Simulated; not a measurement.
# The cost of calculations on CH4FGeNSi

CH4FGeNSi (SMILES N#C[SiH](F)[GeH3]) has 9 atoms, and is taken here as neutral and with spin multiplicity 1. A run at the CCSD(T)/def2-SVP level (112 basis functions) finished in 15 s, on 2 threads of an Arm Neoverse V1. Every run below took under a minute.

Neighbour distances include: Ge–Si 2.37 Å, Si–F 1.62 Å, Si–C 1.86 Å, C–N 1.16 Å. Single points, computed with an electronic-structure code. Each run used 2 threads of an Arm Neoverse V1.

| Method | Basis | Energy (hartree) | Correlation energy (hartree) | Wall time | Notes |
| --- | --- | --- | --- | --- | --- |
| MP2 | def2-TZVPP (239 functions) | −2559.50311 | −0.96267 | 6.9 s | 17 frozen orbitals |
| CCSD(T) | def2-SVP (112 functions) | −2558.76994 | −0.84216 | 15 s | 17 frozen orbitals |

No ratio is drawn from the two times, since the runs differ in settings.

Another geometry was used too. Neighbour distances include: Ge–Si 2.33 Å, Si–F 1.61 Å, Si–C 1.87 Å, C–N 1.14 Å. Single point, computed with an electronic-structure code. Settings: def2-SVP (112 functions); no search from other starts. r²SCAN-D4 took 2.8 s on 2 threads of an Arm Neoverse V1. Result: energy −2561.00577 hartree, HOMO–LUMO gap 6.08 eV.

The CCSD(T)/def2-SVP run was launched with `dft run input.yaml --threads 2 --pin off --max-ram 5220MiB --events-out events.jsonl --progress --plain --runs-dir runs`.

Each time is the wall time of a single run on a host shared with other jobs, which makes it rough. The times of the program are those of a development build of December 2026. Unless noted, its times include a search for a lower state from other starts. Results belong to these settings; their convergence is not shown here.
